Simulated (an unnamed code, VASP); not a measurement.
# ZrSiO4: results and run times by method

The system is a crystal of composition ZrSiO4. A run at the HSE06 level (12 atoms, 4×4×4 k mesh) needed 2.1 min in the unnamed code, on 4 threads of an Arm Neoverse V1.

Cell: 12 atoms, space group I4_1/amd, edges of 5.559 Å, angles of 106.9°, 106.9° and 114.8°, 10.95 Å³ per atom. Single points with forces, stress and bands on a path, run with the unnamed code. Settings: no spin polarisation. Each one ran with 4 threads of an Arm Neoverse V1.

| Method | Basis | k mesh | Gap (eV) | Pressure (GPa) | Largest force (eV/Å) | Wall time | Notes |
| --- | --- | --- | --- | --- | --- | --- | --- |
| PBE | PAW, 420 eV | 6×6×6 | 4.69 | 5.3 | 0.354 | 7.3 s |  |
| r²SCAN | PAW, 500 eV | 6×6×6 | 5.25 | 0.0 | 0.000 | 9.6 s | also fields on a grid |
| HF | PAW, 420 eV | 4×4×4 | 15.76 | −2.0 | 0.929 | 2.6 min |  |
| HSE06 | PAW, 420 eV | 4×4×4 | 6.47 | −1.5 | 0.073 | 2.1 min |  |
| PBE0 | PAW, 420 eV | 4×4×4 | 7.25 | −1.5 | 0.068 | 2.1 min | also fields on a grid |

At the same numerical settings on the same kind of machine, HSE06 took about 0.82 times as long as HF. A ratio under one can come from fewer iterations or a quieter host. No ratio to HF is drawn for PBE0, since the runs differ in settings.

Starting cell: 12 atoms, space group I4_1/amd, edges of 5.547 Å, angles of 106.9°, 106.9° and 114.7°, 10.88 Å³ per atom. Relaxations of cell and atoms, run with VASP 6.6.1. Settings: plane waves to 600 eV with PAW (O, Si, Zr_sv); a 6×6×6 k mesh; no spin polarisation. Hardware for each run: 4 MPI ranks on an Intel Xeon Platinum 8488C (Sapphire Rapids).

| Method | Relaxed volume (Å³/atom) | Gap (eV) |
| --- | --- | --- |
| PBE-D3(BJ) | 11.01 | 4.70 |
| r²SCAN | 10.95 | 5.25 |

The cell relaxes to 10.95 Å³ per atom with r²SCAN, against 11.01 with PBE-D3(BJ).

The HSE06 run was launched with `dft run input.yaml --threads 4 --pin off --max-ram 7372MiB --backend cpu --events-out ev --progress --plain --runs-dir out`.

Times are wall-clock times, each measured once on a shared host, where other jobs can slow it. The unnamed code was a development build of December 2026, and later builds may differ in speed. Gaps are read on the k mesh, which can miss the band edges. Results belong to these settings; their convergence is not shown here.
